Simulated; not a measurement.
# How long does r²SCAN take for CH2ClI?

CH2ClI has 5 atoms, and is taken here as neutral and with spin multiplicity 1. A run at the r²SCAN-D4/def2-SVP level (68 basis functions) took 1.6 s, on 1 thread of an Intel Xeon Platinum 8259CL (Cascade Lake). Every run below took under ten seconds.

Neighbour distances: I–Cl 2.65 Å, C–I 1.99 Å, I–H 1.62 Å, C–H 1.09 Å. Single points, computed with an electronic-structure code. Each run used 1 thread of an Intel Xeon Platinum 8259CL (Cascade Lake).

| Method | Basis | Energy (hartree) | Wall time | Notes |
| --- | --- | --- | --- | --- |
| r²SCAN-D4 | def2-SVP (68 functions) | −796.86090 | 1.6 s | no search from other starts; core potential |
| HF | STO-3G (43 functions) | −7343.43964 | 0.73 s |  |

No ratio is drawn from the two times, since the runs differ in settings.

The r²SCAN-D4/def2-SVP run was launched with `dft run input.yaml --threads 1 --pin off --max-ram 2610MiB --events-out events.jsonl --progress --plain --runs-dir runs`.

Each time is the wall time of a single run on a shared host, where other jobs can slow it. The times of the program are those of a development build of December 2026. Unless noted, its times include a search for a lower state from other starts. The results hold for the settings shown, and need not be converged.
